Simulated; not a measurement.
# B8N at 7 levels of theory: results, times and hardware

B8N has 9 atoms, and is taken here with a charge of +1 and with spin multiplicity 1. A run at the CCSD(T)/def2-TZVPP level (279 basis functions) needed 11 min, on 4 threads of an Arm Neoverse V2, building on an earlier run.

Neighbour distances: B–N 1.31 to 1.32 Å, B–B 1.53 to 1.93 Å. Single points, computed with an electronic-structure code. Settings: no search from other starts; started from an earlier run. Each run used 4 threads of an Arm Neoverse V2.

| Method | Basis | Energy (hartree) | Correlation energy (hartree) | HOMO–LUMO gap (eV) | Wall time | Notes |
| --- | --- | --- | --- | --- | --- | --- |
| PBE-D4 | def2-TZVP (279 functions) | −252.70905 | – | 0.15 | 3.1 s | also forces |
| r²SCAN-D4 | def2-TZVP (279 functions) | −252.91159 | – | 0.47 | 4.5 s |  |
| PBE0-D4 | def2-TZVP (279 functions) | −252.72600 | – | 1.86 | 5.0 s |  |
| ωB97M-V | def2-TZVP (279 functions) | −252.97475 | – | 5.82 | 25 s |  |
| ωB97X-V | def2-TZVP (279 functions) | −252.98055 | – | 6.10 | 21 s |  |
| MP2 | def2-TZVP (279 functions) | −252.29756 | −0.85921 | – | 7.0 s | 9 frozen orbitals |
| CCSD(T) | def2-TZVPP (279 functions) | −252.39772 | −0.95937 | – | 11 min | 9 frozen orbitals |

No ratio to PBE-D4/def2-TZVP is drawn for the higher levels, since the runs differ in settings.

The CCSD(T)/def2-TZVPP run was launched with `dft run in.yaml --threads 4 --pin off --events-out ev --progress --plain --max-ram 4787MiB`.

Times are wall-clock times, each measured once on a shared host, where other jobs can slow it. The program was a development build of December 2026, and later builds may differ in speed. The results hold for the settings shown, and need not be converged.
